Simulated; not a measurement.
# What PBE and CCSDT(Q) cost for GePH2

GePH2 has 4 atoms, and is taken here as neutral and with spin multiplicity 6, which need not be its ground state. A run at the CCSDT(Q)/cc-pVTZ level (105 basis functions) needed 23 s, on one NVIDIA H100 GPU and 2 threads of an AMD EPYC 7R13 (Zen 3). Every run below took under a minute.

Neighbour distances: Ge–P 2.57 Å, P–H 1.42 Å. Single points, run with an electronic-structure code. Settings: cc-pVTZ (105 functions); unrestricted.

| Method | Energy (hartree) | Correlation energy (hartree) | Wall time | Hardware | Notes |
| --- | --- | --- | --- | --- | --- |
| LDA | −2414.86604 | – | 4.2 s | 1 × NVIDIA H100 + 2 threads, AMD EPYC 7R13 (Zen 3) |  |
| PBE | −2418.84814 | – | 4.8 s | 1 × NVIDIA H100 + 2 threads, AMD EPYC 7R13 (Zen 3) |  |
| r²SCAN | −2419.29542 | – | 2.9 s | 1 × NVIDIA H100 + 2 threads, AMD EPYC 7R13 (Zen 3) |  |
| HF | −2417.11397 | – | 1.8 s | 1 thread, AMD EPYC 7R13 (Zen 3) |  |
| B3LYP | −2419.38248 | – | 3.2 s | 1 × NVIDIA H100 + 2 threads, AMD EPYC 7R13 (Zen 3) |  |
| PBE0 | −2418.93375 | – | 4.0 s | 1 × NVIDIA H100 + 2 threads, AMD EPYC 7R13 (Zen 3) |  |
| ωB97M-V | −2419.16744 | – | 6.5 s | 1 × NVIDIA H100 + 2 threads, AMD EPYC 7R13 (Zen 3) |  |
| B2PLYP | −2418.77803 | – | 3.9 s | 1 × NVIDIA H100 + 2 threads, AMD EPYC 7R13 (Zen 3) | 19 frozen orbitals |
| RPA@PBE | −2417.46529 | −0.40129 | 5.5 s | 1 × NVIDIA H100 + 2 threads, AMD EPYC 7R13 (Zen 3) | 19 frozen orbitals |
| CCSD(T) | −2417.33410 | −0.22009 | 4.0 s | 1 × NVIDIA H100 + 2 threads, AMD EPYC 7R13 (Zen 3) | 19 frozen orbitals |
| CCSDT(Q) | −2417.33651 | −0.22250 | 23 s | 1 × NVIDIA H100 + 2 threads, AMD EPYC 7R13 (Zen 3) | 19 frozen orbitals |

No ratio to PBE is drawn for the higher levels, because of searches for a lower state. CCSDT(Q) lies 2.41 millihartree below CCSD(T).

The CCSDT(Q) run was launched with `dft run in.yaml --threads 2 --pin off --events-out ev --progress --plain --max-ram 16896MiB --backend cuda --devices 0, --max-vram 18GiB`.

Each time is the wall time of a single run on a shared host, where other jobs can slow it. Other jobs may have used the GPU too. The program was a development build of December 2026, and later builds may differ in speed. Unless noted, its times include a search for a lower state from other starts. The results hold for the settings shown, and need not be converged.
